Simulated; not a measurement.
How long does CCSD(T) take for C2H7NOSi?

C2H7NOSi (SMILES NC1OC1[SiH3]) has 12 atoms, and is taken here as neutral and with spin multiplicity 1. A run at the CCSD(T)/def2-SVP level (109 basis functions) finished in 9.3 s, on 2 threads of an Intel Xeon Platinum 8259CL (Cascade Lake).

Neighbour distances include: Si–C 1.89 Å, C–O 1.42 to 1.44 Å, C–N 1.40 Å, C–C 1.47 Å. Single points, run with an electronic-structure code. Each one ran with 2 threads of an Intel Xeon Platinum 8259CL (Cascade Lake).

Method   Basis                       Energy (hartree)  Correlation energy (hartree)  Wall time  Notes
MP2      def2-TZVPP (264 functions)  −499.00179        −0.90734                      7.5 s      9 frozen orbitals
CCSD(T)  def2-SVP (109 functions)    −498.54799        −0.80172                      9.3 s      9 frozen orbitals

No cost ratio is given, since the runs differ in settings.

Another geometry was used too. Neighbour distances include: Si–C 1.89 Å, C–O 1.40 to 1.42 Å, C–N 1.41 Å, C–C 1.46 Å. Single point, computed with an electronic-structure code. Settings: def2-SVP (109 functions); no search from other starts. r²SCAN-D4 took 1.8 s on 2 threads of an Intel Xeon Platinum 8259CL (Cascade Lake). Result: energy −499.44351 hartree, HOMO–LUMO gap 6.41 eV.

The CCSD(T)/def2-SVP run was launched with:
    dft run input.yaml --threads 2 --pin off --max-ram 5220MiB --events-out events.jsonl --progress --plain --runs-dir runs

Each time is the wall time of a single run on a shared host, where other jobs can slow it. The times of the program are those of a development build of December 2026. Unless noted, its times include a search for a lower state from other starts. The results hold for the settings shown, and need not be converged.
